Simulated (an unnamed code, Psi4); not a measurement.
# Timings for CF2InNO: CCSD(T) and more

CF2InNO (SMILES O=C=[N][In]([F])[F]) has 6 atoms, and is taken here as neutral and with spin multiplicity 1. A run at the CCSD(T)/def2-TZVPP level (205 basis functions) needed 2.3 min in the unnamed code, on 4 threads of an Arm Neoverse V1.

Neighbour distances: In–F 1.92 Å, In–N 1.99 Å, C–O 1.16 Å, C–N 1.21 Å. Single points, computed with the unnamed code. Settings: core potential. Hardware for each run: 4 threads of an Arm Neoverse V1.

| Method | Basis | Energy (hartree) | Correlation energy (hartree) | HOMO–LUMO gap (eV) | Dipole (D) | Wall time | Notes |
| --- | --- | --- | --- | --- | --- | --- | --- |
| BLYP-D4 | def2-TZVPP (205 functions) | −558.08278 | – | 3.73 | – | 1.7 s |  |
| revPBE-D4 | def2-TZVPP (205 functions) | −558.09765 | – | 3.91 | – | 1.6 s |  |
| B97M-V | def2-TZVPP (205 functions) | −558.04774 | – | 4.27 | – | 6.0 s |  |
| r²SCAN-D4 | def2-TZVPP (205 functions) | −558.05605 | – | 4.40 | 0.51 | 3.7 s | also forces |
| HSE06-D4 | def2-TZVPP (205 functions) | −557.75527 | – | 5.43 | – | 2.4 s |  |
| PBE0-D4 | def2-TZVPP (205 functions) | −557.77206 | – | 6.21 | – | 2.3 s |  |
| ωB97X-V | def2-TZVPP (205 functions) | −558.00181 | – | 10.72 | – | 6.5 s |  |
| B2PLYP | def2-TZVPP (205 functions) | −557.71903 | – | – | – | 4.3 s | 9 frozen orbitals |
| MP2 | def2-QZVPP (367 functions) | −557.15316 | −1.61618 | – | – | 11 s | 9 frozen orbitals |
| RPA@PBE | def2-TZVPP (205 functions) | −557.37859 | −1.95735 | – | – | 4.8 s | 9 frozen orbitals |
| CCSD(T) | def2-TZVPP (205 functions) | −556.88808 | −1.37030 | – | – | 2.3 min | 9 frozen orbitals |

At the same numerical settings on the same kind of machine, B2PLYP/def2-TZVPP took about 2.5 times as long as BLYP-D4/def2-TZVPP, RPA@PBE/def2-TZVPP about 2.8 times and CCSD(T)/def2-TZVPP about 82 times. No ratio to BLYP-D4/def2-TZVPP is drawn for r²SCAN-D4/def2-TZVPP or MP2/def2-QZVPP, since the runs differ in settings.

Neighbour distances: In–F 1.92 Å, In–N 1.99 Å, C–O 1.16 Å, C–N 1.21 Å. Single points, run with Psi4 1.11. Settings: density fitting; core potential. Each one ran with 2 threads of an AMD EPYC 9R45 (Zen 5).

| Method | Basis | Energy (hartree) | Correlation energy (hartree) | HOMO–LUMO gap (eV) | Dipole (D) | Notes |
| --- | --- | --- | --- | --- | --- | --- |
| PBE-D4 | def2-TZVPP (205 functions) | −557.78967 | – | 3.86 | 0.50 |  |
| r²SCAN-D4 | def2-TZVPP (205 functions) | −558.05633 | – | 4.40 | 0.52 |  |
| B3LYP-D4 | def2-TZVPP (205 functions) | −558.21740 | – | 5.59 | 0.54 |  |
| MP2 | def2-QZVPP (367 functions) | −557.15256 | −1.61584 | – | – | 9 frozen orbitals; density fitting for correlation |
| CCSD(T) | def2-TZVPP (205 functions) | −556.88859 | −1.37099 | – | – | 9 frozen orbitals; density fitting for correlation |

No ratio to PBE-D4/def2-TZVPP is drawn for the higher levels, since the runs differ in settings.

The CCSD(T)/def2-TZVPP (unnamed code) run was launched with `dft run in.yaml --threads 4 --pin off --events-out ev --progress --plain --max-ram 10444MiB`.

Times are wall-clock times, each measured once on a host shared with other jobs, which makes it rough. The times of the unnamed code are those of a development build of December 2026. Unless noted, its times include a search for a lower state from other starts. The results hold for the settings shown, and need not be converged.
